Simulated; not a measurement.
# How long does CCSD(T) take for TiS3?

TiS3 has 4 atoms, and is taken here with a charge of −1 and with spin multiplicity 2. A run at the CCSD(T)/def2-SVPD level (115 basis functions) took 40 s, on 4 threads of an AMD EPYC 7R43 (Zen 3), building on an earlier run. Every run below took under a minute.

Neighbour distances: Ti–S 2.17 Å. Single points, computed with an electronic-structure code. Settings: unrestricted; no search from other starts. Each run used 4 threads of an AMD EPYC 7R43 (Zen 3).

| Method | Basis | Energy (hartree) | Correlation energy (hartree) | Wall time | Notes |
| --- | --- | --- | --- | --- | --- |
| PBE-D4 | def2-TZVPD (186 functions) | −2043.57237 | – | 4.0 s | started from an earlier run; also forces |
| r²SCAN-D4 | def2-TZVPD (186 functions) | −2044.17776 | – | 10 s | started from an earlier run |
| HF | 6-31G (66 functions) | −2040.97484 | – | 3.0 s |  |
| HSE06-D4 | def2-TZVPD (186 functions) | −2043.62200 | – | 8.5 s | started from an earlier run |
| PBE0-D4 | def2-TZVPD (186 functions) | −2043.65102 | – | 7.5 s | started from an earlier run |
| ωB97M-V | def2-TZVPD (186 functions) | −2044.12741 | – | 52 s | started from an earlier run |
| PBE-QIDH | def2-TZVPD (186 functions) | −2043.25056 | – | 15 s | 20 frozen orbitals; started from an earlier run |
| MP2 | def2-TZVPD (186 functions) | −2042.05080 | −0.87680 | 12 s | 20 frozen orbitals; started from an earlier run |
| RPA@PBE | def2-TZVPD (186 functions) | −2042.51889 | −1.45872 | 6.5 s | 20 frozen orbitals; started from an earlier run |
| CCSD(T) | def2-SVPD (115 functions) | −2041.47045 | −0.79844 | 40 s | 20 frozen orbitals; started from an earlier run |

No ratio to PBE-D4/def2-TZVPD is drawn for the higher levels, since the runs differ in settings. ⟨S²⟩ of the unrestricted determinant reaches 1.30, against 0.75 for a pure spin state. The T1 diagnostic reaches 0.070, so coupled cluster is less dependable here than usual.

The CCSD(T)/def2-SVPD run was launched with `dft run in.yaml --threads 4 --pin off --events-out ev --progress --plain --max-ram 3916MiB`.

Each time is the wall time of a single run on a host shared with other jobs, which makes it rough. The program was a development build of December 2026, and later builds may differ in speed. The results hold for the settings shown, and need not be converged.
